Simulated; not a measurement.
# What PBE and CCSD(T) cost for Al2H4O2

Al2H4O2 (SMILES [OH][AlH][O][AlH2]) has 8 atoms, and is taken here as neutral and with spin multiplicity 1. A run at the CCSD(T)/def2-TZVPP level (202 basis functions) finished in 44 s, on 2 threads of an AMD EPYC 7R13 (Zen 3).

Neighbour distances: Al–O 1.68 to 1.69 Å, Al–H 1.57 to 1.58 Å, O–H 0.96 Å. Single points, computed with an electronic-structure code. Settings: def2-TZVPP (202 functions). Hardware for each run: 2 threads of an AMD EPYC 7R13 (Zen 3).

| Method | Energy (hartree) | Correlation energy (hartree) | HOMO–LUMO gap (eV) | Wall time | Notes |
| --- | --- | --- | --- | --- | --- |
| PBE-D4 | −637.51098 | – | – | 1.9 s |  |
| r²SCAN-D4 | −637.82610 | – | – | 3.2 s |  |
| B3LYP-D4 | −638.01523 | – | – | 2.1 s |  |
| PBE0-D4 | −637.55836 | – | 7.17 | 2.4 s |  |
| ωB97M-V | −637.87352 | – | – | 7.0 s |  |
| CCSD(T) | −636.82847 | −0.68148 | – | 44 s | 12 frozen orbitals |

With matching settings and hardware, r²SCAN-D4 took about 1.7 times as long as PBE-D4, ωB97M-V about 3.8 times and CCSD(T) about 23 times.

Neighbour distances at the start: Al–O 1.64 to 1.70 Å, Al–H 1.50 to 1.54 Å, O–H 0.95 Å. Geometry optimisations, computed with an electronic-structure code.

| Method | Basis | Energy (hartree) | Dipole (D) | Wall time | Hardware | Notes |
| --- | --- | --- | --- | --- | --- | --- |
| r²SCAN | STO-3G (32 functions) | −629.75884 | 1.47 | 86 s | 1 thread, Arm Neoverse V1 | unrestricted |
| PBE0-D4 | def2-TZVP (160 functions) | −637.55593 | 1.27 | 37 s | 2 threads, AMD EPYC 7R13 (Zen 3) |  |

No ratio is drawn from the two times, since the runs differ in hardware and settings.

The CCSD(T)/def2-TZVPP run was launched with `dft run in.yaml --threads 2 --pin off --events-out ev --progress --plain --max-ram 4352MiB`.

Each time is the wall time of a single run on a shared host, where other jobs can slow it. The program was a development build of December 2026, and later builds may differ in speed. Unless noted, its times include a search for a lower state from other starts. The results hold for the settings shown, and need not be converged.
